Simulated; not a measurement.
C2H10GaNSi at 3 levels of theory: results, times and hardware

C2H10GaNSi (SMILES [CH3][Ga]([NH2])[CH2][SiH3]) has 15 atoms, and is taken here as neutral and with spin multiplicity 1. A run at the CCSD(T)/def2-SVP level (142 basis functions) needed 37 s, on 2 threads of an Intel Xeon Platinum 8488C (Sapphire Rapids). Every run below took under a minute.

Neighbour distances include: Ga–N 1.82 Å, Ga–C 1.96 to 1.97 Å, Si–C 1.87 Å, Si–H 1.50 Å. Single points, computed with an electronic-structure code. Hardware for each run: 2 threads of an Intel Xeon Platinum 8488C (Sapphire Rapids).

Method   Basis                       Energy (hartree)  Correlation energy (hartree)  Wall time  Notes
MP2      def2-TZVPP (323 functions)  −2349.22360       −0.93805                      15 s       17 frozen orbitals
CCSD(T)  def2-SVP (142 functions)    −2348.64168       −0.86365                      37 s       17 frozen orbitals

No ratio is drawn from the two times, since the runs differ in settings.

Another geometry was used too. Neighbour distances include: Ga–N 1.83 Å, Ga–C 2.03 to 2.04 Å, Si–C 1.90 Å, Si–H 1.47 Å. Single point, run with an electronic-structure code. Settings: def2-SVP (142 functions); no search from other starts. r²SCAN-D4 took 2.1 s on 2 threads of an Intel Xeon Platinum 8488C (Sapphire Rapids). Result: energy −2350.79677 hartree, HOMO–LUMO gap 5.34 eV.

The CCSD(T)/def2-SVP run was launched with:
    dft run input.yaml --threads 2 --pin off --max-ram 5220MiB --events-out events.jsonl --progress --plain --runs-dir runs

Times are wall-clock times, each measured once on a host shared with other jobs, which makes it rough. The program was a development build of December 2026, and later builds may differ in speed. Unless noted, its times include a search for a lower state from other starts. Results belong to these settings; their convergence is not shown here.
